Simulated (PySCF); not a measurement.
# C4H10P at 2 levels of theory: results, times and hardware

C4H10P (SMILES C[P-]C(C)C) has 15 atoms, and is taken here with a charge of −1 and with spin multiplicity 1. An NMR calculation at the PBE0/pcSseg-1 level (142 basis functions) needed 9.2 s in PySCF, on 1 thread of an Arm Neoverse V2. Every run below took under ten seconds.

Neighbour distances: C–P 1.86 to 1.89 Å, C–C 1.52 to 1.53 Å, C–H 1.09 to 1.10 Å. NMR calculations, computed with PySCF 2.14.0 (with in-house routines). Settings: pcSseg-1 (142 functions); density fitting. Hardware for each run: 1 thread of an Arm Neoverse V2.

| Method | Mean C shielding (ppm) | Mean H shielding (ppm) | HOMO–LUMO gap (eV) | Wall time | Notes |
| --- | --- | --- | --- | --- | --- |
| OLYP | 155.5 | 30.29 | 3.08 | 6.2 s | continuum solvent, chloroform |
| PBE0 | 158.4 | 30.35 | 4.01 | 9.2 s | also field gradients and a triplet excitation |

No ratio is drawn from the two times, since the runs differ in settings.

Times are wall-clock times, each measured once on a host shared with other jobs, which makes it rough. The results hold for the settings shown, and need not be converged.
